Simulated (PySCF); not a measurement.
# C3H9N2: results and run times by method

C3H9N2 (SMILES NC1C[NH2+]C1) has 14 atoms, and is taken here with a charge of +1 and with spin multiplicity 1. An NMR calculation at the PBE0/pcSseg-1 level (130 basis functions) finished in 9.9 s in PySCF, on 1 thread of an Arm Neoverse V2. Every run below took under a minute.

Neighbour distances: C–N 1.44 to 1.49 Å, C–C 1.54 Å, N–H 1.01 to 1.02 Å, C–H 1.09 to 1.10 Å. NMR calculations, computed with PySCF 2.14.0 (with in-house routines). Settings: pcSseg-1 (130 functions); density fitting. Each run used 1 thread of an Arm Neoverse V2.

| Method | Mean C shielding (ppm) | Mean H shielding (ppm) | HOMO–LUMO gap (eV) | Wall time | Notes |
| --- | --- | --- | --- | --- | --- |
| PBE | 124.3 | 27.56 | 4.94 | 13 s |  |
| PBE0 | 130.2 | 27.64 | 7.44 | 9.9 s | also field gradients |

No ratio is drawn from the two times, since the runs differ in settings.

Times are wall-clock times, each measured once on a shared host, where other jobs can slow it. The results hold for the settings shown, and need not be converged.
